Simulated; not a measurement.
# How long does r²SCAN take for KCuAl6?

The system is a crystal of composition KCuAl6. A relaxation of cell and atoms at the r²SCAN level (16 atoms, 6×6×4 k mesh) needed 2.4 min, on 2 threads of an Intel Xeon 6975P-C (Granite Rapids). Every run below took under five minutes.

Starting cell: 16 atoms, space group P4/mmm, edges of 5.883, 5.883 and 8.379 Å, angles of 90°, 18.13 Å³ per atom. Relaxation of cell and atoms, computed with an electronic-structure code. Settings: plane waves to 500 eV with PAW; a 6×6×4 k mesh; no spin polarisation. r²SCAN took 2.4 min on 2 threads of an Intel Xeon 6975P-C (Granite Rapids). Result: relaxed volume 18.74 Å³/atom, no gap.

Starting cell: 16 atoms, space group Pmmm, edges of 5.888, 5.888 and 8.342 Å, angles of 90°, 18.08 Å³ per atom. Relaxation of cell and atoms, run with an electronic-structure code. Settings: plane waves to 420 eV with PAW; a 6×6×4 k mesh; no spin polarisation. PBEsol took 2.4 min on 2 threads of an AMD EPYC 7R43 (Zen 3). Result: relaxed volume 18.13 Å³/atom, no gap.

The r²SCAN run was launched with `dft run input.yaml --threads 2 --pin off --max-ram 5120MiB --backend cpu --events-out ev --progress --plain --runs-dir out`.

Times are wall-clock times, each measured once on a host shared with other jobs, which makes it rough. The program was a development build of December 2026, and later builds may differ in speed. Results belong to these settings; their convergence is not shown here.
